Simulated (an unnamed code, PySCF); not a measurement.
# What LDA and CCSD(T) cost for C3H7B

C3H7B (SMILES BC1CC1) has 11 atoms, and is taken here as neutral and with spin multiplicity 1. A run at the CCSD(T)/def2-TZVPP level (222 basis functions) took 94 s in the unnamed code, on 2 threads of an Arm Neoverse V1. Every run below took under five minutes.

Neighbour distances: C–C 1.47 to 1.53 Å, B–C 1.52 Å, C–H 1.08 Å, B–H 1.20 Å. Single points, run with the unnamed code. Each run used 2 threads of an Arm Neoverse V1.

| Method | Basis | Energy (hartree) | Correlation energy (hartree) | HOMO–LUMO gap (eV) | Dipole (D) | Wall time | Notes |
| --- | --- | --- | --- | --- | --- | --- | --- |
| LDA | def2-TZVPP (222 functions) | −141.95930 | – | 4.83 | – | 1.5 s |  |
| revPBE-D4 | def2-TZVPP (222 functions) | −143.35972 | – | 5.08 | – | 2.6 s |  |
| B97M-V | def2-TZVPP (222 functions) | −143.39758 | – | 5.61 | – | 12 s |  |
| r²SCAN-D4 | def2-TZVPP (222 functions) | −143.28737 | – | 5.64 | 1.36 | 6.0 s | also forces |
| HSE06-D4 | def2-TZVPP (222 functions) | −143.19128 | – | 6.51 | – | 3.5 s |  |
| PBE0-D4 | def2-TZVPP (222 functions) | −143.20142 | – | 7.29 | – | 3.2 s |  |
| r²SCANh-D4 | def2-TZVPP (222 functions) | −143.28379 | – | 6.46 | – | 6.0 s |  |
| PBE-QIDH | def2-TZVPP (222 functions) | −143.17499 | – | – | – | 6.0 s | 4 frozen orbitals |
| MP2 | def2-QZVPP (438 functions) | −143.02127 | −0.64822 | – | – | 28 s | 4 frozen orbitals |
| RPA@PBE | def2-TZVPP (222 functions) | −143.37682 | −1.04519 | – | – | 7.0 s | 4 frozen orbitals |
| CCSD(T) | def2-TZVPP (222 functions) | −143.04376 | −0.67743 | – | – | 94 s | 4 frozen orbitals |

At the same numerical settings on the same kind of machine, PBE-QIDH/def2-TZVPP took about 4.0 times as long as LDA/def2-TZVPP, RPA@PBE/def2-TZVPP about 4.7 times and CCSD(T)/def2-TZVPP about 63 times. No ratio to LDA/def2-TZVPP is drawn for r²SCAN-D4/def2-TZVPP or MP2/def2-QZVPP, since the runs differ in settings.

Another geometry was used too. Neighbour distances: C–C 1.48 to 1.52 Å, B–C 1.54 Å, C–H 1.08 to 1.09 Å, B–H 1.17 Å. NMR calculations, computed with PySCF 2.14.0 (with in-house routines). Settings: density fitting. Each run used 1 thread of an Arm Neoverse V1.

| Method | Basis | Mean C shielding (ppm) | Mean H shielding (ppm) | HOMO–LUMO gap (eV) | Notes |
| --- | --- | --- | --- | --- | --- |
| LDA | 6-31G* (70 functions) | 174.6 | 28.47 | 4.89 |  |
| PBE0 | pcSseg-1 (103 functions) | 171.7 | 28.80 | 7.25 | also field gradients |

The CCSD(T)/def2-TZVPP run was launched with `dft run in.yaml --threads 2 --pin off --events-out ev --progress --plain --max-ram 4352MiB`.

Each time is the wall time of a single run on a host shared with other jobs, which makes it rough. The times of the unnamed code are those of a development build of December 2026. Unless noted, its times include a search for a lower state from other starts. The results hold for the settings shown, and need not be converged.
